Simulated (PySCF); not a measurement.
# C6H2FNO2: results and run times by method

C6H2FNO2 (SMILES N#CC1=CC(=O)C(F)C1=O) has 12 atoms, and is taken here as neutral and with spin multiplicity 1. A TDDFT calculation at the PBE0/def2-SVPD level (225 basis functions) needed 28 s in PySCF, on 1 thread of an Intel Xeon 6975P-C (Granite Rapids). Every run below took under a minute.

Neighbour distances include: C–F 1.36 Å, C–O 1.19 to 1.20 Å, C–N 1.15 Å, C–C 1.35 to 1.54 Å. TDDFT calculations with polarisability, computed with PySCF 2.14.0 (with in-house routines). Settings: density fitting. Each run used 1 thread of an Intel Xeon 6975P-C (Granite Rapids).

| Method | Basis | Lowest singlet excitation (eV) | HOMO–LUMO gap (eV) | Wall time | Notes |
| --- | --- | --- | --- | --- | --- |
| HCTH407 | def2-SVP (150 functions) | 1.96 | 1.84 | 17 s | 6 singlets |
| PBE0 | def2-SVPD (225 functions) | 2.74 | 4.33 | 28 s | 6 singlets and 2 triplets |

No cost ratio is given, since the runs differ in settings.

Each time is the wall time of a single run on a shared host, where other jobs can slow it. The results hold for the settings shown, and need not be converged.
